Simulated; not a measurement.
What HF and r²SCAN cost for CH2AlS2

CH2AlS2 (SMILES S=[CH][AlH][S-]) has 6 atoms, and is taken here with a charge of −1 and with spin multiplicity 3, which need not be its ground state. A run at the r²SCAN-D4/def2-SVPD level (114 basis functions) took 4.8 s, on 2 threads of an Arm Neoverse V1. Every run below took under ten seconds.

Neighbour distances include: Al–S 2.12 Å, C–S 1.69 Å, Al–C 1.96 Å, Al–H 1.57 Å. Single points, run with an electronic-structure code. Settings: unrestricted. Hardware for each run: 2 threads of an Arm Neoverse V1.

Method     Basis                      Energy (hartree)  Wall time  Notes
r²SCAN-D4  def2-SVPD (114 functions)  −1077.73384       4.8 s      no search from other starts
HF         STO-3G (34 functions)      −1063.72746       0.76 s

No cost ratio is given, since the runs differ in settings.

The r²SCAN-D4/def2-SVPD run was launched with:
    dft run input.yaml --threads 2 --pin off --max-ram 4350MiB --events-out events.jsonl --progress --plain --runs-dir runs

Times are wall-clock times, each measured once on a host shared with other jobs, which makes it rough. The program was a development build of December 2026, and later builds may differ in speed. Unless noted, its times include a search for a lower state from other starts. Results belong to these settings; their convergence is not shown here.
